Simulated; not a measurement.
# C2H6Mg: results and run times by method

C2H6Mg has 9 atoms, and is taken here with a charge of −1 and with spin multiplicity 2. A run at the CCSD(T)/def2-TZVPD level (163 basis functions) needed 4.6 min, on 4 threads of an Intel Xeon at 2.7 GHz, building on an earlier run. Every run below took under five minutes.

Neighbour distances: Mg–C 2.09 Å, C–H 1.09 Å. Single points, run with an electronic-structure code. Settings: def2-TZVPD (163 functions); unrestricted; no search from other starts; started from an earlier run. Hardware for each run: 4 threads of an Intel Xeon at 2.7 GHz.

| Method | Energy (hartree) | Correlation energy (hartree) | Wall time | Notes |
| --- | --- | --- | --- | --- |
| PBE-D4 | −279.65448 | – | 4.3 s |  |
| r²SCAN-D4 | −279.81189 | – | 4.6 s |  |
| PBE0-D4 | −279.68554 | – | 7.5 s |  |
| CCSD(T) | −279.43851 | −0.63546 | 4.6 min | 3 frozen orbitals |

No ratio to PBE-D4 is drawn for r²SCAN-D4, PBE0-D4 or CCSD(T), because of different settings or a start from an earlier run. The highest filled level lies above zero in at least one run, where the extra charge is then held only by the finite basis. The T1 diagnostic reaches 0.100, so coupled cluster is less dependable here than usual.

The CCSD(T) run was launched with `dft run in.yaml --threads 4 --pin off --events-out ev --progress --plain --max-ram 3916MiB`.

Times are wall-clock times, each measured once on a shared host, where other jobs can slow it. The times of the program are those of a development build of December 2026. The results hold for the settings shown, and need not be converged.
